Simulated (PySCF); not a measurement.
# How long does B3LYP take for C12H8BrN3O?

C12H8BrN3O (SMILES Oc1ccccc1-c1nc(Br)cn2ccnc12) has 25 atoms, and is taken here as neutral and with spin multiplicity 1. An NMR calculation at the B3LYP/pcSseg-1 level (353 basis functions) needed 7.8 min in PySCF, on 1 thread of an Intel Xeon Platinum 8259CL (Cascade Lake).

Neighbour distances include: C–Br 1.90 Å, C–O 1.34 Å, C–N 1.32 to 1.40 Å, C–C 1.36 to 1.45 Å. NMR calculations, run with PySCF 2.14.0 (with in-house routines). Settings: pcSseg-1 (353 functions); density fitting. Each run used 1 thread of an Intel Xeon Platinum 8259CL (Cascade Lake).
- PBE: 12 min; mean C shielding 48.6 ppm, mean H shielding 22.96 ppm, HOMO–LUMO gap 2.42 eV
- B3LYP: 7.8 min; mean C shielding 44.6 ppm, mean H shielding 23.10 ppm, HOMO–LUMO gap 3.71 eV
- PBE0: 7.2 min; mean C shielding 50.5 ppm, mean H shielding 22.87 ppm, HOMO–LUMO gap 4.05 eV

No ratio to PBE is drawn for B3LYP or PBE0, because of possibly different loads on the hosts. A busy host probably lengthened the runs of PBE, B3LYP and PBE0.

Each time is the wall time of a single run on a shared host, where other jobs can slow it. Results belong to these settings; their convergence is not shown here.
